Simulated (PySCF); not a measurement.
# BH2O3: results and run times by method

BH2O3 has 6 atoms, and is taken here with a charge of −1 and with spin multiplicity 1. A run at the CCSD(T)/def2-TZVPPD level (191 basis functions) took 4.5 min in PySCF, on 4 threads of an Intel Xeon Platinum 8259CL (Cascade Lake). Every run below took under five minutes.

Neighbour distances: B–O 1.30 to 1.43 Å, O–H 0.96 Å. Single points, computed with PySCF 2.14.0. Settings: def2-TZVPPD (191 functions); density fitting. Each run used 4 threads of an Intel Xeon Platinum 8259CL (Cascade Lake).

| Method | Energy (hartree) | Correlation energy (hartree) | HOMO–LUMO gap (eV) | Wall time | Notes |
| --- | --- | --- | --- | --- | --- |
| PBE-D4 | −251.75613 | – | 2.83 | 9.3 s |  |
| SVWN5 | −250.15639 | – | 3.08 | 8.1 s |  |
| r²SCAN-D4 | −251.90137 | – | 3.54 | 12 s |  |
| B3LYP-D4 | −252.04098 | – | 4.34 | 6.9 s |  |
| PBE0-D4 | −251.75211 | – | 4.77 | 7.2 s |  |
| ωB97M-V | −251.95748 | – | 7.65 | 29 s |  |
| PBE-QIDH | −251.71861 | – | – | 7.2 s | 4 frozen orbitals |
| MP2 | −251.55093 | −0.83801 | – | 1.8 s | 4 frozen orbitals |
| CCSD(T) | −251.58532 | −0.87240 | – | 4.5 min | 4 frozen orbitals |

On like hardware and at like settings, ωB97M-V took about 3.2 times as long as PBE-D4, PBE-QIDH about 0.78 times and CCSD(T) about 29 times. A ratio under one can come from fewer iterations or a quieter host. No ratio to PBE-D4 is drawn for MP2, because of a very short run. The highest filled level lies above zero in at least one run, where the extra charge is then held only by the finite basis. MP2 gives 96 % of the correlation energy of CCSD(T).

The CCSD(T) run was launched with `python input.py`.

Times are wall-clock times, each measured once on a host shared with other jobs, which makes it rough. The results hold for the settings shown, and need not be converged.
